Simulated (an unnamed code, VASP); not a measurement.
The cost of calculations on K2H6TeSeO10

The system is a periodic cell of composition K2H6TeSeO10. A run at the r²SCAN level (40 atoms, 4×4×2 k mesh) took 5.0 min in VASP, on one NVIDIA H100 GPU and 4 MPI ranks on an AMD EPYC 7R13 (Zen 3).

Starting cell: 40 atoms, space group C2/c, edges of 6.603, 6.603 and 13.898 Å, angles of 103.9°, 103.9° and 58.2°, 12.38 Å³ per atom. Relaxation of the atoms, computed with the unnamed code. Further output: populations and field gradients. Settings: plane waves to 420 eV with PAW; a 4×4×2 k mesh; no spin polarisation; PBE. Result: gap 3.57 eV.

Cell: 40 atoms, space group C2/c, edges of 6.603, 6.603 and 13.898 Å, angles of 103.9°, 103.9° and 58.2°, 12.38 Å³ per atom. Single point with forces, stress and field gradients, run with VASP 6.6.1. Settings: plane waves to 580 eV with PAW (H, K_sv, O, Se, Te); a 4×4×2 k mesh; no spin polarisation. r²SCAN took 5.0 min on one NVIDIA H100 GPU and 4 MPI ranks on an AMD EPYC 7R13 (Zen 3). Result: gap 4.13 eV, pressure −2.8 GPa, largest force 0.608 eV/Å.

The forces show that the atoms are well away from equilibrium. The time of r²SCAN includes a first step with PBE, which took 2.3 min. A busy host probably lengthened the run of r²SCAN.

Each step of the r²SCAN run was launched with:
    mpirun -np 4 vasp_std > vasp.out

Each time is the wall time of a single run on a shared host, where other jobs can slow it. Other jobs may have used the GPU too. Gaps are read on the k mesh, which can miss the band edges. The results hold for the settings shown, and need not be converged.
